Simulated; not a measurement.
The cost of calculations on BaN2

The system is a crystal of composition BaN2. A relaxation of cell and atoms at the r²SCAN level (6 atoms, 4×4×4 k mesh) finished in 19 s, on 1 thread of an Arm Neoverse V2.

Starting cell: 6 atoms, space group Fd-3m, edges of 5.286 Å, angles of 60°, 17.40 Å³ per atom. Relaxations of cell and atoms, computed with an electronic-structure code. Settings: a 4×4×4 k mesh; no spin polarisation. Each one ran with 1 thread of an Arm Neoverse V2.

Method  Basis        Relaxed volume (Å³/atom)  Gap (eV)  Wall time
PBE     PAW, 420 eV  14.81                     none      7.0 s
r²SCAN  PAW, 500 eV  14.68                     none      19 s

No cost ratio is given, since the runs differ in settings.

The r²SCAN run was launched with:
    dft run input.yaml --threads 1 --pin off --max-ram 3072MiB --backend cpu --events-out ev --progress --plain --runs-dir out

Each time is the wall time of a single run on a host shared with other jobs, which makes it rough. The program was a development build of December 2026, and later builds may differ in speed. Results belong to these settings; their convergence is not shown here.
